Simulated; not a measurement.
# C6H6OS2: results and run times by method

C6H6OS2 (SMILES CC(=S)c1sccc1O) has 15 atoms, and is taken here as neutral and with spin multiplicity 1. A run at the CCSD(T)/def2-SVP level (164 basis functions) took 17 s, on 4 threads of an Intel Xeon 6975P-C (Granite Rapids).

Neighbour distances include: C–S 1.68 to 1.77 Å, C–O 1.32 Å, C–C 1.37 to 1.51 Å, O–H 1.01 Å. Single points, run with an electronic-structure code. Each one ran with 4 threads of an Intel Xeon 6975P-C (Granite Rapids).
- MP2 (def2-TZVPP, 385 functions; 17 frozen orbitals): 10 s; energy −1102.28511 hartree, correlation energy −1.54726 hartree
- CCSD(T) (def2-SVP, 164 functions; 17 frozen orbitals): 17 s; energy −1101.46499 hartree, correlation energy −1.35098 hartree

No ratio is drawn from the two times, since the runs differ in settings.

Another geometry was used too. Neighbour distances include: C–S 1.64 to 1.74 Å, C–O 1.35 Å, C–C 1.36 to 1.49 Å, O–H 0.96 Å. Single point, computed with an electronic-structure code. Settings: def2-SVP (164 functions); no search from other starts. r²SCAN-D4 took 1.5 s on 4 threads of an Intel Xeon 6975P-C (Granite Rapids). Result: energy −1103.14534 hartree.

The CCSD(T)/def2-SVP run was launched with `dft run input.yaml --threads 4 --pin off --max-ram 7830MiB --events-out events.jsonl --progress --plain --runs-dir runs`.

Each time is the wall time of a single run on a host shared with other jobs, which makes it rough. The times of the program are those of a development build of December 2026. Unless noted, its times include a search for a lower state from other starts. Results belong to these settings; their convergence is not shown here.
